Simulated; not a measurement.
# What PBE and HSE06 cost for RuIn31O48

The system is a supercell of composition RuIn31O48 with a charge of −1 per cell. A run at the HSE06 level (80 atoms, 1×1×1 k mesh) finished in 20 s, on one NVIDIA H100 GPU and 4 threads of an AMD EPYC 7R13 (Zen 3), building on an earlier run. Every run below took under a minute.

Cell: 80 atoms, edges of 10.289 Å, angles of 90°, 13.61 Å³ per atom. Single points with forces, run with an electronic-structure code. Settings: a 1×1×1 k mesh; no spin polarisation. Hardware for each run: one NVIDIA H100 GPU and 4 threads of an AMD EPYC 7R13 (Zen 3).
- PBE (plane waves to 420 eV with PAW (an earlier set); started from an earlier run): 14 s; gap 0.40 eV, largest force 0.012 eV/Å
- r²SCAN (plane waves to 500 eV with PAW (an earlier set)): 8.0 s; gap 0.66 eV, largest force 0.177 eV/Å
- HSE06 (plane waves to 420 eV with PAW (an earlier set); started from an earlier run; also populations and analysis of states): 20 s; gap 1.07 eV, largest force 0.215 eV/Å

No ratio to PBE is drawn for r²SCAN or HSE06, since the runs differ in settings. From PBE to HSE06 the gap goes from 0.40 to 1.07 eV. At one k point in this cell, the results of HSE06 may be off.

Each time is the wall time of a single run on a shared host, where other jobs can slow it. Other jobs may have used the GPU too. The times of the program are those of a development build of December 2026. Gaps lie between the cell's highest filled and lowest empty level on the k mesh. Results belong to these settings; their convergence is not shown here.
